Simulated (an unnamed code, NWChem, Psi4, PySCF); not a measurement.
What PBE and MP2 cost for C8H6BF3Se

C8H6BF3Se (SMILES CC#CB1C=CC=C(C(F)(F)F)[Se]1) has 19 atoms, and is taken here as neutral and with spin multiplicity 1.

Neighbour distances include: C–Se 1.86 Å, B–Se 1.93 Å, C–F 1.34 to 1.35 Å, C–C 1.21 to 1.50 Å. Single points with forces, computed with PySCF 2.14.0.

Method  Basis                     Energy (hartree)  Correlation energy (hartree)  HOMO–LUMO gap (eV)  Dipole (D)  Wall time  Hardware                                              Notes
PBE     def2-SVP (230 functions)  −3032.54633       –                             2.97                2.92        26 s       8 threads, AMD EPYC 7R43 (Zen 3)                      density fitting with def2-universal-jkfit
r²SCAN  def2-SVP (230 functions)  −3033.28929       –                             3.21                3.28        53 s       8 threads, Intel Xeon Platinum 8375C (Ice Lake)       density fitting with def2-universal-jkfit
HF      def2-SVP (230 functions)  −3028.48174       –                             9.92                4.09        29 s       8 threads, Intel Xeon Platinum 8259CL (Cascade Lake)
B3LYP   6-31G* (212 functions)    −3034.09575       –                             4.32                3.12        1.8 min    8 threads, Intel Xeon Platinum 8259CL (Cascade Lake)
PBE0    def2-SVP (230 functions)  −3032.65224       –                             4.65                3.30        93 s       8 threads, Intel Xeon Platinum 8259CL (Cascade Lake)
MP2     def2-SVP (230 functions)  −3030.37465       −1.89291                      –                   –           3.1 min    8 threads, Intel Xeon Platinum 8259CL (Cascade Lake)  21 frozen orbitals

With matching settings and hardware, PBE0/def2-SVP took about 3.2 times as long as HF/def2-SVP. No ratio to HF/def2-SVP is drawn for B3LYP/6-31G* or MP2/def2-SVP, because of different settings or possibly different loads on the hosts.

The geometry is the same as above. Single points, run with Psi4 1.11.

Method  Basis                      Energy (hartree)  Correlation energy (hartree)  HOMO–LUMO gap (eV)  Dipole (D)  Notes
PBE     6-31G** (230 functions)    −3032.99841       –                             2.96                2.84        density fitting with def2-universal-jkfit
MVS     LANL2DZ (128 functions)    −641.70913        –                             3.45                4.42        density fitting; core potential; Cartesian functions; also forces
HF      def2-SVP (230 functions)   −3028.48122       –                             9.92                4.09        density fitting; also forces
PBE0    def2-SVP (230 functions)   −3032.65226       –                             4.65                3.30        density fitting; also forces
MP2     def2-TZVP (456 functions)  −3031.85364       −2.33949                      –                   –           21 frozen orbitals; density fitting; density fitting for correlation

No ratio to PBE/6-31G** is drawn for MVS/LANL2DZ, PBE0/def2-SVP or MP2/def2-TZVP, since the runs differ in hardware or settings.

Another geometry was used too. Neighbour distances include: C–Se 1.86 Å, B–Se 1.94 Å, C–F 1.33 to 1.34 Å, C–C 1.22 to 1.51 Å. Single points, computed with the unnamed code. Settings: def2-TZVP (456 functions).

Method   Energy (hartree)  Notes
PBE0-D4  −3033.68206
B2PLYP   −3033.80416       21 frozen orbitals; no search from other starts

Neighbour distances include: C–Se 1.86 Å, B–Se 1.93 Å, C–F 1.34 to 1.35 Å, C–C 1.21 to 1.50 Å. Single points with forces, computed with NWChem 7.3.0.

Method  Basis                     Energy (hartree)  Correlation energy (hartree)  HOMO–LUMO gap (eV)  Dipole (D)  Notes
PBE     6-31G** (230 functions)   −3032.99820       –                             2.96                2.84
HF      def2-SVP (230 functions)  −3028.48174       –                             9.92                4.09
PBE0    def2-SVP (230 functions)  −3032.65224       –                             4.65                3.30
MP2     def2-SVP (230 functions)  −3030.37465       −1.89291                      –                   –           21 frozen orbitals

No ratio to PBE/6-31G** is drawn for PBE0/def2-SVP or MP2/def2-SVP, since the runs differ in hardware and settings.

The MP2/def2-TZVP run was launched with:
    psi4 --qcschema job.json -n 1 --memory 3300MB

Times are wall-clock times, each measured once on a host shared with other jobs, which makes it rough. The results hold for the settings shown, and need not be converged.
